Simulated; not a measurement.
# CGe5: results and run times by method

CGe5 has 6 atoms, and is taken here with a charge of −1 and with spin multiplicity 2. A run at the PBE0-D4/def2-SVP level (174 basis functions) needed 21 s, on 4 threads of an Intel Xeon 6975P-C (Granite Rapids).

Neighbour distances: Ge–Ge 2.61 to 2.74 Å, Ge–C 2.00 to 2.43 Å. Single points, run with an electronic-structure code. Settings: def2-SVP (174 functions); unrestricted; no search from other starts. Each one ran with 4 threads of an Intel Xeon 6975P-C (Granite Rapids).
- PBE-D4 (started from an earlier run): 6.5 s; energy −10420.29205 hartree
- PBE0-D4: 21 s; energy −10420.53209 hartree
- r²SCAN0-D4 (started from an earlier run): 24 s; energy −10421.71440 hartree

No ratio to PBE-D4 is drawn for PBE0-D4 or r²SCAN0-D4, because of different settings or a start from an earlier run. The highest filled level lies above zero in at least one run, where the extra charge is then held only by the finite basis.

The PBE0-D4 run was launched with `dft run in.yaml --threads 4 --pin off --events-out ev --progress --plain --max-ram 4787MiB`.

Each time is the wall time of a single run on a host shared with other jobs, which makes it rough. The times of the program are those of a development build of December 2026. Results belong to these settings; their convergence is not shown here.
